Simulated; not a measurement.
# How long does PBE0 take for C5H15NTi?

C5H15NTi has 22 atoms, and is taken here with a charge of −1 and with spin multiplicity 2. A run at the PBE0-D4/def2-SVP level (190 basis functions) finished in 18 s, on 4 threads of an Arm Neoverse V1. Every run below took under five minutes.

Neighbour distances: Ti–N 1.86 Å, Ti–C 2.07 to 2.95 Å, C–N 1.44 Å, C–H 1.10 to 1.11 Å. Single points, computed with an electronic-structure code. Each one ran with 4 threads of an Arm Neoverse V1.

| Method | Basis | Energy (hartree) | Wall time | Notes |
| --- | --- | --- | --- | --- |
| PBE-D4 | def2-SVP (190 functions) | −1102.90910 | 9.5 s | unrestricted; no search from other starts; started from an earlier run |
| HF | def2-SVPD (274 functions) | −1100.62186 | 69 s | restricted open-shell; also forces |
| PBE0-D4 | def2-SVP (190 functions) | −1102.97303 | 18 s | unrestricted; no search from other starts |
| ωB97X-V | def2-SVP (190 functions) | −1103.27364 | 40 s | unrestricted; no search from other starts; started from an earlier run |

No ratio to PBE-D4/def2-SVP is drawn for PBE0-D4/def2-SVP or ωB97X-V/def2-SVP, because of different settings or a start from an earlier run. The highest filled level lies above zero in at least one run, where the extra charge is then held only by the finite basis.

The PBE0-D4/def2-SVP run was launched with `dft run in.yaml --threads 4 --pin off --events-out ev --progress --plain --max-ram 4787MiB`.

Each time is the wall time of a single run on a host shared with other jobs, which makes it rough. The program was a development build of December 2026, and later builds may differ in speed. Unless noted, its times include a search for a lower state from other starts. The results hold for the settings shown, and need not be converged.
